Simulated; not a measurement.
# C2H9AlHfO4 at 10 levels of theory: results, times and hardware

C2H9AlHfO4 has 17 atoms, and is taken here as neutral and with spin multiplicity 1. A run at the CCSD(T)/def2-TZVPP level took 18 s, on one NVIDIA H100 GPU and 2 threads of an AMD EPYC 7R13 (Zen 3). Every run below took under a minute.

Neighbour distances include: Hf–Al 2.92 Å, Hf–O 1.89 to 2.07 Å, Al–O 1.82 to 2.00 Å, Al–C 1.96 Å. Single points, computed with an electronic-structure code. Settings: def2-TZVPP; core potential.

| Method | Energy (hartree) | Dipole (D) | Wall time | Hardware | Notes |
| --- | --- | --- | --- | --- | --- |
| LDA | −669.44191 | 3.51 | 2.9 s | 8 threads, Intel Xeon Platinum 8488C (Sapphire Rapids) | also forces |
| PBE-D4 | −672.98063 | 3.56 | 3.5 s | 8 threads, Intel Xeon Platinum 8488C (Sapphire Rapids) | also forces |
| B97M-V | −673.37930 | 3.77 | 10 s | 8 threads, Intel Xeon Platinum 8488C (Sapphire Rapids) | also forces |
| r²SCAN-D4 | −673.33071 | 3.72 | 6.1 s | 8 threads, Intel Xeon Platinum 8488C (Sapphire Rapids) | also forces |
| B3LYP-D4 | −673.59021 | 3.77 | 7.0 s | 8 threads, Intel Xeon Platinum 8488C (Sapphire Rapids) | also forces |
| PBE0-D4 | −672.97807 | 3.76 | 7.5 s | 8 threads, Intel Xeon Platinum 8488C (Sapphire Rapids) | also forces |
| ωB97M-V | −673.29353 | 3.93 | 14 s | 8 threads, Intel Xeon Platinum 8488C (Sapphire Rapids) | also forces |
| B2PLYP | −673.03904 | – | 8.8 s | 8 threads, Intel Xeon Platinum 8488C (Sapphire Rapids) |  |
| MP2 | −672.09953 | – | 11 s | 8 threads, Intel Xeon Platinum 8488C (Sapphire Rapids) |  |
| CCSD(T) | −672.19358 | – | 18 s | 1 × NVIDIA H100 + 2 threads, AMD EPYC 7R13 (Zen 3) |  |

On like hardware and at like settings, r²SCAN-D4 took about 1.8 times as long as PBE-D4, and ωB97M-V about 4.1 times. No ratio to PBE-D4 is drawn for B2PLYP, MP2 or CCSD(T), since the runs differ in hardware or settings.

The MP2 run was launched with `dft run input.yaml --threads 8 --pin off --max-ram 18432MiB --backend cpu --events-out ev --progress --plain --runs-dir out`.

Times are wall-clock times, each measured once on a shared host, where other jobs can slow it. Other jobs may have used the GPU too. The times of the program are those of a development build of December 2026. Unless noted, its times include a search for a lower state from other starts. The results hold for the settings shown, and need not be converged.
